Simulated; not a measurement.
# What PBE and PBE0 cost for Ga5As5

Ga5As5 has 10 atoms, and is taken here as neutral and with spin multiplicity 1. A run at the PBE0-D4/def2-SVP level (320 basis functions) took 20 s, on 4 threads of an Intel Xeon 6975P-C (Granite Rapids), building on an earlier run. Every run below took under a minute.

Neighbour distances: As–As 2.61 to 2.63 Å, Ga–As 2.32 to 2.69 Å, Ga–Ga 2.96 to 2.97 Å. Single points, computed with an electronic-structure code. Settings: def2-SVP (320 functions); no search from other starts; started from an earlier run. Hardware for each run: 4 threads of an Intel Xeon 6975P-C (Granite Rapids).

| Method | Energy (hartree) | HOMO–LUMO gap (eV) | Dipole (D) | Wall time | Notes |
| --- | --- | --- | --- | --- | --- |
| PBE-D4 | −20798.26404 | 1.51 | 2.65 | 6.5 s | also forces |
| r²SCAN-D4 | −20801.28857 | 1.71 | – | 12 s |  |
| PBE0-D4 | −20798.74451 | 2.76 | – | 20 s |  |

No ratio to PBE-D4 is drawn for r²SCAN-D4 or PBE0-D4, since the runs differ in settings.

The PBE0-D4 run was launched with `dft run in.yaml --threads 4 --pin off --events-out ev --progress --plain --max-ram 6963MiB`.

Times are wall-clock times, each measured once on a shared host, where other jobs can slow it. The times of the program are those of a development build of December 2026. The results hold for the settings shown, and need not be converged.
